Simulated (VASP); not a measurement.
# What PBE and r²SCAN cost for Ta

The system is a crystal of composition Ta. A relaxation of cell and atoms at the r²SCAN level (1 atom, 8×8×8 k mesh) finished in 3.6 min in VASP, with 1 MPI rank on an Intel Xeon.

Starting cell: 1 atom, space group I4/mmm, edges of 3.048 Å, angles of 122.4°, 122.4° and 85.8°, 19.24 Å³ per atom. Relaxations of cell and atoms, computed with VASP 6.6.1. Settings: no spin polarisation.
- PBE (plane waves to 600 eV with PAW (Ta_pv); 26×26×26 mesh): 23 min with 1 MPI rank on a virtual AMD Turin; relaxed volume 18.61 Å³/atom, no gap
- PBEsol (plane waves to 500 eV with PAW (Ta_pv); 8×8×8 mesh): 38 s with 1 MPI rank on an Intel Xeon; relaxed volume 17.91 Å³/atom, no gap
- r²SCAN (plane waves to 550 eV with PAW (Ta_pv); 8×8×8 mesh): 3.6 min with 1 MPI rank on an Intel Xeon; relaxed volume 18.41 Å³/atom, no gap

No ratio to PBE is drawn for r²SCAN, since the runs differ in hardware and settings. The time of r²SCAN includes a first relaxation with PBE, which took 28 s. A busy host probably lengthened the run of PBE.

Each step of the r²SCAN run was launched with `mpirun -np 1 vasp_std > vasp.out`.

Each time is the wall time of a single run on a shared host, where other jobs can slow it. The results hold for the settings shown, and need not be converged.
